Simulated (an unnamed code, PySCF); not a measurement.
# The cost of calculations on C3H7I

C3H7I (SMILES CCCI) has 11 atoms, and is taken here as neutral and with spin multiplicity 3, which need not be its ground state. A run at the B3LYP-D4/def2-TZVP level (185 basis functions) finished in 3.7 min in PySCF, on 4 threads of an Arm Neoverse V2.

Neighbour distances: C–I 2.18 Å, C–C 1.52 Å, C–H 1.09 to 1.10 Å. Single point, computed with PySCF 2.14.0. Settings: def2-TZVP (185 functions); unrestricted; density fitting; core potential. B3LYP-D4 took 3.7 min on 4 threads of an Arm Neoverse V2. Result: energy −416.24360 hartree, dipole 0.95 D.

Another geometry was used too. Neighbour distances: C–I 2.16 Å, C–C 1.52 Å, C–H 1.09 Å. Single point, computed with the unnamed code. Settings: def2-SVP (103 functions); unrestricted; no search from other starts; core potential; r²SCAN-D4. Result: energy −416.02100 hartree.

The B3LYP-D4/def2-TZVP run was launched with `python input.py`.

Times are wall-clock times, each measured once on a host shared with other jobs, which makes it rough. The unnamed code was a development build of December 2026. The results hold for the settings shown, and need not be converged.
